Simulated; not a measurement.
Timings for CH2MgOSn: HF and r²SCAN

CH2MgOSn has 6 atoms, and is taken here as neutral and with spin multiplicity 1. A run at the r²SCAN-D4/def2-SVP level (82 basis functions) needed 1.5 s, on 2 threads of an Arm Neoverse V2. Every run below took under ten seconds.

Neighbour distances include: Mg–Sn 2.57 Å, Sn–O 2.27 Å, Sn–C 2.20 Å, Mg–O 2.15 Å. Single points, computed with an electronic-structure code. Hardware for each run: 2 threads of an Arm Neoverse V2.

Method     Basis                    Energy (hartree)  Wall time  Notes
r²SCAN-D4  def2-SVP (82 functions)  −528.71287        1.5 s      no search from other starts; core potential
HF         STO-3G (48 functions)    −6272.70788       0.32 s

No cost ratio is given, since the runs differ in settings.

The r²SCAN-D4/def2-SVP run was launched with:
    dft run input.yaml --threads 2 --pin off --max-ram 4350MiB --events-out events.jsonl --progress --plain --runs-dir runs

Times are wall-clock times, each measured once on a shared host, where other jobs can slow it. The program was a development build of December 2026, and later builds may differ in speed. Unless noted, its times include a search for a lower state from other starts. The results hold for the settings shown, and need not be converged.
